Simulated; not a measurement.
# How long does CCSD(T) take for LiAl2BH4?

LiAl2BH4 has 8 atoms, and is taken here as neutral and with spin multiplicity 1. A run at the CCSD(T)/def2-TZVPP level (190 basis functions) needed 27 s, on 2 threads of an Intel Xeon Platinum 8259CL (Cascade Lake).

Neighbour distances include: Al–Al 2.52 Å, Al–B 1.98 to 2.20 Å, Li–Al 2.65 Å, Li–B 2.21 Å. Single points, computed with an electronic-structure code. Settings: def2-TZVPP (190 functions). Hardware for each run: 2 threads of an Intel Xeon Platinum 8259CL (Cascade Lake).
- PBE-D4: 2.7 s; energy −519.28746 hartree
- r²SCAN-D4: 4.2 s; energy −519.54654 hartree
- B3LYP-D4: 3.6 s; energy −519.68822 hartree
- PBE0-D4: 3.5 s; energy −519.34252 hartree, HOMO–LUMO gap 3.75 eV
- ωB97M-V: 11 s; energy −519.55238 hartree
- CCSD(T) (11 frozen orbitals): 27 s; energy −518.65466 hartree, correlation energy −0.39953 hartree

At the same numerical settings on the same kind of machine, r²SCAN-D4 took about 1.6 times as long as PBE-D4, ωB97M-V about 4.1 times and CCSD(T) about 9.8 times.

The CCSD(T) run was launched with `dft run in.yaml --threads 2 --pin off --events-out ev --progress --plain --max-ram 4352MiB`.

Each time is the wall time of a single run on a host shared with other jobs, which makes it rough. The program was a development build of December 2026, and later builds may differ in speed. Unless noted, its times include a search for a lower state from other starts. The results hold for the settings shown, and need not be converged.
